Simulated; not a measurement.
# How long does r²SCAN take for CrHgBO2?

The system is a crystal of composition CrHgBO2. A run at the r²SCAN level (5 atoms, 10×6×6 k mesh) took 48 s, on 1 thread of an AMD EPYC 9R45 (Zen 5).

Starting cell: 5 atoms, space group Amm2, edges of 2.966, 5.319 and 5.319 Å, angles of 106.3°, 90° and 90°, 16.11 Å³ per atom. Relaxation of cell and atoms, computed with an electronic-structure code. Further output: populations and fields on a grid. Settings: plane waves to 420 eV with PAW; a 10×6×6 k mesh; spin-polarised. PBE took 2.5 min on 1 thread of an AMD EPYC 9R45 (Zen 5). Result: relaxed volume 16.10 Å³/atom, no gap, net moment 2.64 μB.

Another cell: 5 atoms, space group Amm2, edges of 2.957, 5.335 and 5.335 Å, angles of 106.9°, 90° and 90°, 16.10 Å³ per atom. Single point with forces, stress and populations, computed with an electronic-structure code. Settings: plane waves to 500 eV with PAW; a 10×6×6 k mesh; spin-polarised. r²SCAN took 48 s on 1 thread of an AMD EPYC 9R45 (Zen 5). Result: no gap, pressure −0.4 GPa, largest force 0.574 eV/Å, net moment 3.04 μB.

The forces show that the atoms are well away from equilibrium.

The r²SCAN run was launched with `dft run input.yaml --threads 1 --pin off --max-ram 2560MiB --backend cpu --events-out ev --progress --plain --runs-dir out`.

Each time is the wall time of a single run on a host shared with other jobs, which makes it rough. The program was a development build of December 2026, and later builds may differ in speed. With spin, its times can include a search for a lower state. Some runs may not have reached the lowest state. The results hold for the settings shown, and need not be converged.
